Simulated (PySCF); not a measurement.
# Timings for C3H6NO: CAM-B3LYP and ωB97X

C3H6NO (SMILES COCC#[NH+]) has 11 atoms, and is taken here with a charge of +1 and with spin multiplicity 1. A run at the ωB97X-D3(BJ)/def2-TZVP level (191 basis functions) finished in 7.8 s in PySCF, on 1 thread of an Intel Xeon Platinum 8488C (Sapphire Rapids). Every run below took under a minute.

Neighbour distances include: C–O 1.36 to 1.42 Å, C–N 1.15 Å, C–C 1.49 Å, N–H 1.02 Å. TDDFT calculation with polarisability, computed with PySCF 2.14.0 (with in-house routines). Settings: def2-SVPD (151 functions); density fitting. CAM-B3LYP (6 singlets) took 11 s on 1 thread of an Intel Xeon Platinum 8488C (Sapphire Rapids). Result: lowest singlet excitation 5.37 eV, HOMO–LUMO gap 8.78 eV.

The geometry is the same as above. Single point, run with PySCF 2.14.0 (with in-house routines). Settings: def2-TZVP (191 functions); density fitting; continuum solvent, acetonitrile. ωB97X-D3(BJ) took 7.8 s on 1 thread of an Intel Xeon Platinum 8488C (Sapphire Rapids). Result: energy −247.85082 hartree, HOMO–LUMO gap 11.86 eV.

Each time is the wall time of a single run on a host shared with other jobs, which makes it rough. Results belong to these settings; their convergence is not shown here.
